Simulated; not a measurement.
# How long does CCSDT(Q) take for CH4Al?

CH4Al has 6 atoms, and is taken here with a charge of +1 and with spin multiplicity 3, which need not be its ground state. A run at the CCSDT(Q)/cc-pVDZ level (52 basis functions) took 28 s, on 1 thread of an Arm Neoverse V2.

Neighbour distances: Al–C 1.97 Å, Al–H 1.61 Å, C–H 1.09 to 1.10 Å. Single points, run with an electronic-structure code. Each one ran with 1 thread of an Arm Neoverse V2.

| Method | Basis | Energy (hartree) | Correlation energy (hartree) | Wall time | Notes |
| --- | --- | --- | --- | --- | --- |
| BLYP | cc-pVDZ (52 functions) | −282.48866 | – | 1.2 s | unrestricted |
| PBE | cc-pVDZ (52 functions) | −282.31224 | – | 1.0 s | unrestricted |
| r²SCAN | cc-pVDZ (52 functions) | −282.45884 | – | 2.7 s | unrestricted; also forces |
| HF | cc-pVDZ (52 functions) | −281.72829 | – | 0.45 s | unrestricted |
| B3LYP | cc-pVDZ (52 functions) | −282.53523 | – | 1.4 s | unrestricted |
| BHLYP | cc-pVDZ (52 functions) | −282.48582 | – | 1.4 s | unrestricted |
| PBE0 | cc-pVDZ (52 functions) | −282.34425 | – | 1.7 s | unrestricted; also forces |
| B2PLYP | cc-pVDZ (52 functions) | −282.33734 | – | 2.2 s | 6 frozen orbitals; unrestricted |
| MP2 | cc-pVDZ (52 functions) | −281.89690 | −0.16861 | 0.81 s | 6 frozen orbitals; unrestricted; also forces |
| RPA@PBE | cc-pVDZ (52 functions) | −282.06497 | −0.35703 | 1.6 s | 6 frozen orbitals; unrestricted |
| SC-NEVPT2(10,10) | cc-pVDZ (52 functions) | −281.90035 | – | 9.0 s | frozen core; restricted open-shell |
| CCSD(T) | cc-pVDZ (52 functions) | −281.93853 | −0.21024 | 6.0 s | 6 frozen orbitals; unrestricted; also forces |
| CCSDT(Q) | cc-pVDZ (52 functions) | −281.93984 | −0.21156 | 28 s | 6 frozen orbitals; unrestricted |
| CCSDTQ | STO-3G (18 functions) | −278.53152 | −0.10075 | 85 s | 6 frozen orbitals; unrestricted; also forces |

No ratio to PBE/cc-pVDZ is drawn for the higher levels, because of different settings or searches for a lower state. CCSDT(Q)/cc-pVDZ lies 1.31 millihartree below CCSD(T)/cc-pVDZ.

The CCSDT(Q)/cc-pVDZ run was launched with `dft run in.yaml --threads 1 --pin off --events-out ev --progress --plain --max-ram 2393MiB`.

Each time is the wall time of a single run on a shared host, where other jobs can slow it. The program was a development build of December 2026, and later builds may differ in speed. Unless noted, its times include a search for a lower state from other starts. Results belong to these settings; their convergence is not shown here.
